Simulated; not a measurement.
Timings for TiW30: LDA, r²SCAN and more

The system is a supercell of composition TiW30. A run at the r²SCAN level (31 atoms, 2×2×2 k mesh) finished in 7.2 s, on one NVIDIA H100 GPU and 2 threads of an AMD EPYC 7R13 (Zen 3). Every run below took under ten seconds.

Cell: 31 atoms, edges of 9.006 Å, angles of 60°, 16.66 Å³ per atom. Single points with forces, run with an electronic-structure code. Settings: a 2×2×2 k mesh; no spin polarisation. Hardware for each run: one NVIDIA H100 GPU and 2 threads of an AMD EPYC 7R13 (Zen 3).

Method  Basis                         Gap (eV)  Largest force (eV/Å)  Wall time
LDA     PAW (an earlier set), 420 eV  none      0.229                 5.6 s
PBEsol  PAW (an earlier set), 420 eV  none      0.132                 5.5 s
r²SCAN  PAW (an earlier set), 500 eV  none      0.076                 7.2 s

No ratio to LDA is drawn for r²SCAN, since the runs differ in settings.

Each time is the wall time of a single run on a host shared with other jobs, which makes it rough. Other jobs may have used the GPU too. The times of the program are those of a development build of December 2026. The results hold for the settings shown, and need not be converged.
